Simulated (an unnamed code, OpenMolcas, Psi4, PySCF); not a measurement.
# Timings for SnTe: PBE, full CI and more

SnTe has 2 atoms, and is taken here with a charge of +1 and with spin multiplicity 2. A run at the full CI/STO-3G level (54 basis functions) took 18 s in the unnamed code, on 1 thread of an AMD EPYC 9R45 (Zen 5).

Neighbour distances: Sn–Te 2.54 Å. Single points, computed with the unnamed code. Settings: STO-3G (54 functions); unrestricted. Hardware for each run: 1 thread of an AMD EPYC 9R45 (Zen 5).

| Method | Energy (hartree) | Correlation energy (hartree) | Wall time | Notes |
| --- | --- | --- | --- | --- |
| PBE | −12513.12319 | – | 2.6 s |  |
| SVWN5 | −12502.62520 | – | 2.3 s |  |
| r²SCAN | −12514.72481 | – | 9.3 s |  |
| HF | −12510.27645 | – | 5.4 s |  |
| B3LYP | −12514.34114 | – | 5.1 s |  |
| HSE06 | −12513.84421 | – | 5.7 s |  |
| PBE0 | −12513.79710 | – | 5.7 s |  |
| B2PLYP | −12513.40454 | – | 10 s | 36 frozen orbitals |
| MP2 | −12510.30788 | −0.03142 | 14 s | 36 frozen orbitals |
| RPA@PBE | −12510.37473 | −0.13682 | 4.2 s | 36 frozen orbitals |
| CCSD(T) | −12510.32788 | −0.05143 | 14 s | 36 frozen orbitals |
| CCSDT | −12510.32873 | −0.05228 | 18 s | 36 frozen orbitals |
| CCSDT(Q) | −12510.32891 | −0.05245 | 22 s | 36 frozen orbitals |
| full CI | −12510.34319 | – | 18 s | 36 frozen orbitals |

No ratio to PBE is drawn for the higher levels, because of different settings or searches for a lower state. ⟨S²⟩ of the unrestricted determinant reaches 1.74, against 0.75 for a pure spin state. CCSDT(Q) lies 1.03 millihartree below CCSD(T). The T1 diagnostic reaches 0.065, so coupled cluster is less dependable here than usual.

The geometry is the same as above. Single points, computed with PySCF 2.14.0. Settings: STO-6G (54 functions); unrestricted. Hardware for each run: 1 thread of an Arm Neoverse V1.

| Method | Energy (hartree) | Correlation energy (hartree) | Notes |
| --- | --- | --- | --- |
| PBE | −12578.08181 | – |  |
| r²SCAN | −12579.62845 | – |  |
| B3LYP | −12579.24033 | – |  |
| B2PLYP | −12578.20832 | – | 36 frozen orbitals |
| MP2 | −12574.92660 | −0.02992 | 36 frozen orbitals |
| CISD | −12574.95085 | −0.05417 | 36 frozen orbitals |
| CCSD(T) | −12574.96075 | −0.06406 | 36 frozen orbitals |
| CCSDT | −12574.96622 | −0.06954 | 36 frozen orbitals |

⟨S²⟩ of the unrestricted determinant reaches 1.84, against 0.75 for a pure spin state. CCSDT lies 5.47 millihartree below CCSD(T). The T1 diagnostic reaches 0.074, so coupled cluster is less dependable here than usual.

Another geometry was used too. Neighbour distances: Sn–Te 2.52 Å. Single points, computed with Psi4 1.11. Settings: def2-TZVPPD (115 functions); unrestricted; core potential. Each one ran with 1 thread of an AMD EPYC 7R43 (Zen 3).

| Method | Energy (hartree) | Correlation energy (hartree) | Notes |
| --- | --- | --- | --- |
| BLYP | −481.98218 | – |  |
| M06-L | −482.40014 | – |  |
| HF | −480.11407 | – | also forces |
| ωB97M-V | −481.97594 | – |  |
| B2PLYP | −481.67806 | – | 8 frozen orbitals; density fitting for correlation |
| MP2 | −480.84124 | −0.72717 | 8 frozen orbitals |
| MP3 | −480.79584 | −0.68177 | 8 frozen orbitals |

The geometry is the same as just above. Single points, computed with OpenMolcas 26.06. Settings: def2-TZVPPD (115 functions); unrestricted; core potential. Each one ran with 1 thread of an Arm Neoverse V1.

| Method | Energy (hartree) |
| --- | --- |
| PBE | −482.06527 |
| r²SCAN | −482.25221 |
| HF | −480.14085 |
| B3LYP | −482.23313 |

The full CI/STO-3G run was launched with `dft run input.yaml --threads 1 --pin off --max-ram 2610MiB --events-out events.jsonl --progress --plain --runs-dir runs`.

Times are wall-clock times, each measured once on a shared host, where other jobs can slow it. The times of the unnamed code are those of a development build of December 2026. Unless noted, its times include a search for a lower state from other starts. Results belong to these settings; their convergence is not shown here.
